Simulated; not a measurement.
# Timings for CHCaFS: r²SCAN and PBE0

CHCaFS (SMILES [F][Ca-]1[CH]=[S+]1) has 5 atoms, and is taken here as neutral and with spin multiplicity 3, which need not be its ground state. A run at the PBE0/def2-TZVPD level (168 basis functions) needed 16 s, on 1 thread of an Arm Neoverse V1.

Neighbour distances include: Ca–S 2.70 Å, Ca–F 1.96 Å, Ca–C 2.49 Å, C–S 1.66 Å. Single point with forces, run with an electronic-structure code. Settings: def2-TZVPD (168 functions); unrestricted. PBE0 took 16 s on 1 thread of an Arm Neoverse V1. Result: energy −1213.96948 hartree, dipole 1.09 D.

Another geometry was used too. Neighbour distances include: Ca–S 3.51 Å, Ca–F 1.86 Å, Ca–C 2.40 Å, C–S 1.60 Å. Single point, computed with an electronic-structure code. Settings: def2-SVP (75 functions); unrestricted; no search from other starts. r²SCAN-D4 took 5.1 s on 1 thread of an Arm Neoverse V1. Result: energy −1213.88584 hartree.

The PBE0/def2-TZVPD run was launched with `dft run input.yaml --threads 1 --pin off --max-ram 2610MiB --events-out events.jsonl --progress --plain --runs-dir runs`.

Each time is the wall time of a single run on a shared host, where other jobs can slow it. The program was a development build of December 2026, and later builds may differ in speed. Unless noted, its times include a search for a lower state from other starts. The results hold for the settings shown, and need not be converged.
